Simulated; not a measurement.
# CH5BNO at 7 levels of theory: results, times and hardware

CH5BNO (SMILES [BH3-]C#[O+].[NH2-]) has 9 atoms, and is taken here with a charge of −1 and with spin multiplicity 1. A run at the CCSD(T)/def2-TZVP level (154 basis functions) needed 84 s, on 1 thread of an Intel Xeon at 2.5 GHz (Skylake/Cascade Lake).

Neighbour distances: C–O 1.14 Å, B–C 1.47 Å, N–H 1.03 Å, B–H 1.19 Å. No bond of normal length joins CH3BO and NH2, which come within 2.16 Å. Single points, run with an electronic-structure code. Settings: def2-TZVP (154 functions). Each one ran with 1 thread of an Intel Xeon at 2.5 GHz (Skylake/Cascade Lake).

| Method | Energy (hartree) | Correlation energy (hartree) | Wall time | Notes |
| --- | --- | --- | --- | --- |
| BLYP | −195.90354 | – | 11 s |  |
| PBEsol-D3(BJ) | −194.94196 | – | 11 s |  |
| HF | −194.73618 | – | 2.2 s |  |
| B3LYP | −195.96326 | – | 9.6 s |  |
| LC-ωPBE | −195.80680 | – | 6.9 s |  |
| r²SCANh-D4 | −195.82508 | – | 16 s |  |
| CCSD(T) | −195.53038 | −0.79420 | 84 s | 4 frozen orbitals |

With matching settings and hardware, LC-ωPBE took about 3.1 times as long as HF. No ratio to HF is drawn for B3LYP, r²SCANh-D4 or CCSD(T), because of different settings or searches for a lower state.

The CCSD(T) run was launched with `dft run run.yaml --threads 1 --pin off --max-ram 2610MiB --events-out events.jsonl --progress --plain --runs-dir runs`.

Each time is the wall time of a single run on a host shared with other jobs, which makes it rough. The program was a development build of December 2026, and later builds may differ in speed. Unless noted, its times include a search for a lower state from other starts. Results belong to these settings; their convergence is not shown here.
